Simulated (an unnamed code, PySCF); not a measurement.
# Timings for C4H7N3O: r²SCAN and more

C4H7N3O (SMILES COc1nn[nH]c1C) has 15 atoms, and is taken here as neutral and with spin multiplicity 1.

Neighbour distances include: C–O 1.35 to 1.41 Å, N–N 1.28 to 1.33 Å, C–N 1.35 to 1.36 Å, C–C 1.39 to 1.48 Å. Single points, run with the unnamed code. Each one ran with 4 threads of an Arm Neoverse V1.

| Method | Basis | Energy (hartree) | Wall time | Notes |
| --- | --- | --- | --- | --- |
| r²SCAN-D4 | def2-SVP (147 functions) | −395.56069 | 2.0 s | no search from other starts |
| HF | STO-3G (47 functions) | −388.71886 | 0.20 s |  |

No ratio is drawn from the two times, since the runs differ in settings.

Another geometry was used too. Neighbour distances include: C–O 1.34 to 1.41 Å, N–N 1.28 to 1.33 Å, C–N 1.35 to 1.36 Å, C–C 1.39 to 1.48 Å. NMR calculation with field gradients, computed with PySCF 2.14.0 (with in-house routines). Settings: pcSseg-1 (171 functions); density fitting; PBE0. Result: mean C shielding 99.6 ppm, mean H shielding 27.33 ppm, HOMO–LUMO gap 6.45 eV.

The r²SCAN-D4/def2-SVP run was launched with `dft run input.yaml --threads 4 --pin off --max-ram 7830MiB --events-out events.jsonl --progress --plain --runs-dir runs`.

Times are wall-clock times, each measured once on a host shared with other jobs, which makes it rough. The times of the unnamed code are those of a development build of December 2026. Unless noted, its times include a search for a lower state from other starts. Results belong to these settings; their convergence is not shown here.
